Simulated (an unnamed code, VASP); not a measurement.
# The cost of calculations on TaPt2As3

The system is a crystal of composition TaPt2As3. A relaxation of cell and atoms at the r²SCAN+rVV10 level (6 atoms, 6×6×6 k mesh) needed 12 min in the unnamed code, on 2 threads of an Arm Neoverse V1.

Starting cell: 6 atoms, space group Imm2, edges of 5.162 Å, angles of 117.5°, 114.8° and 96.8°, 17.02 Å³ per atom. Relaxation of cell and atoms, run with the unnamed code. Further output: fields on a grid. Settings: plane waves to 500 eV with PAW; a 6×6×6 k mesh; no spin polarisation. r²SCAN+rVV10 took 12 min on 2 threads of an Arm Neoverse V1. Result: relaxed volume 18.17 Å³/atom, no gap.

The cell is the same as at the start above. Single point with forces and stress, run with VASP 6.6.1. Settings: plane waves to 520 eV with PAW (As, Pt, Ta_pv); a 6×6×6 k mesh; no spin polarisation; PBEsol. Result: no gap, pressure 0.3 GPa, largest force 0.025 eV/Å.

The r²SCAN+rVV10 run was launched with `dft run input.yaml --threads 2 --pin off --max-ram 2211MiB --backend cpu --events-out ev --progress --plain --runs-dir out`.

Each time is the wall time of a single run on a shared host, where other jobs can slow it. The times of the unnamed code are those of a development build of December 2026. Results belong to these settings; their convergence is not shown here.
